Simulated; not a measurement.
# V2N3 at 3 levels of theory: results, times and hardware

The system is a crystal of composition V2N3. A relaxation of the atoms at the r²SCAN level (5 atoms, 12×12×6 k mesh) took 2.5 min, on 1 thread of an Intel Xeon Platinum 8375C (Ice Lake).

Starting cell: 5 atoms, space group P-3m1, edges of 2.818, 2.818 and 6.257 Å, angles of 90°, 90° and 120°, 8.61 Å³ per atom. Relaxations of the atoms, computed with an electronic-structure code. Settings: a 12×12×6 k mesh.

| Method | Basis | Gap (eV) | Net moment (μB) | Wall time | Hardware | Notes |
| --- | --- | --- | --- | --- | --- | --- |
| PBE | PAW, 420 eV | none | – | 20 s | 1 thread, Arm Neoverse V2 | no spin polarisation |
| PBEsol | PAW, 420 eV | none | – | 18 s | 1 thread, Arm Neoverse V1 | no spin polarisation |
| r²SCAN | PAW, 500 eV | none | 0.97 | 2.5 min | 1 thread, Intel Xeon Platinum 8375C (Ice Lake) | spin-polarised; also populations and fields on a grid |

No ratio to PBE is drawn for r²SCAN, since the runs differ in hardware and settings.

The r²SCAN run was launched with `dft run input.yaml --threads 1 --pin off --max-ram 2560MiB --backend cpu --events-out ev --progress --plain --runs-dir out`.

Times are wall-clock times, each measured once on a shared host, where other jobs can slow it. The program was a development build of December 2026, and later builds may differ in speed. With spin, its times can include a search for a lower state. Some runs may not have reached the lowest state. The results hold for the settings shown, and need not be converged.
